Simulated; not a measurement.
# How long does PBE0 take for AlH3O3?

AlH3O3 has 7 atoms, and is taken here with a charge of −1 and with spin multiplicity 2. A run at the PBE0-D4/def2-TZVPD level (190 basis functions) finished in 3.7 s, on 4 threads of an Arm Neoverse V2, building on an earlier run.

Neighbour distances: Al–O 1.71 Å, O–H 0.97 Å. Single points, run with an electronic-structure code. Settings: def2-TZVPD (190 functions); unrestricted; no search from other starts; started from an earlier run. Each one ran with 4 threads of an Arm Neoverse V2.
- PBE-D4: 2.8 s; energy −469.82591 hartree
- r²SCAN-D4: 5.5 s; energy −470.05847 hartree
- PBE0-D4: 3.7 s; energy −469.83772 hartree

No ratio to PBE-D4 is drawn for r²SCAN-D4 or PBE0-D4, because of a start from an earlier run. The highest filled level lies above zero in at least one run, where the extra charge is then held only by the finite basis.

The PBE0-D4 run was launched with `dft run in.yaml --threads 4 --pin off --events-out ev --progress --plain --max-ram 3916MiB`.

Times are wall-clock times, each measured once on a shared host, where other jobs can slow it. The times of the program are those of a development build of December 2026. The results hold for the settings shown, and need not be converged.
